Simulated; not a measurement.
How long does CCSD(T) take for AlSi2HO?

AlSi2HO (SMILES [O]1[AlH-]2[Si+]=[Si]12) has 5 atoms, and is taken here as neutral and with spin multiplicity 3, which need not be its ground state. A run at the CCSD(T)/def2-TZVP level (148 basis functions) took 56 s, on 1 thread of an Intel Xeon 6975P-C (Granite Rapids). Every run below took under a minute.

Neighbour distances include: Si–Si 2.39 Å, Al–Si 2.50 to 2.58 Å, Si–O 1.66 Å, Al–O 1.81 Å. Single points, run with an electronic-structure code. Settings: unrestricted. Each run used 1 thread of an Intel Xeon 6975P-C (Granite Rapids).

Method   Basis                       Energy (hartree)  Correlation energy (hartree)  Dipole (D)  Wall time  Notes
PBE0     def2-TZVPD (178 functions)  −896.84986        –                             0.52        15 s       also forces
CCSD(T)  def2-TZVP (148 functions)   −895.81578        −0.53816                      –           56 s       16 frozen orbitals

No cost ratio is given, since the runs differ in settings.

Another geometry was used too. Neighbour distances include: Si–Si 2.33 Å, Al–Si 2.41 to 2.87 Å, Si–O 1.63 Å, Al–O 1.74 Å. Single point, computed with an electronic-structure code. Settings: def2-SVP (73 functions); unrestricted; no search from other starts. r²SCAN-D4 took 2.7 s on 1 thread of an Intel Xeon 6975P-C (Granite Rapids). Result: energy −896.77854 hartree.

The CCSD(T)/def2-TZVP run was launched with:
    dft run input.yaml --threads 1 --pin off --max-ram 2610MiB --events-out events.jsonl --progress --plain --runs-dir runs

Times are wall-clock times, each measured once on a shared host, where other jobs can slow it. The times of the program are those of a development build of December 2026. Unless noted, its times include a search for a lower state from other starts. Results belong to these settings; their convergence is not shown here.
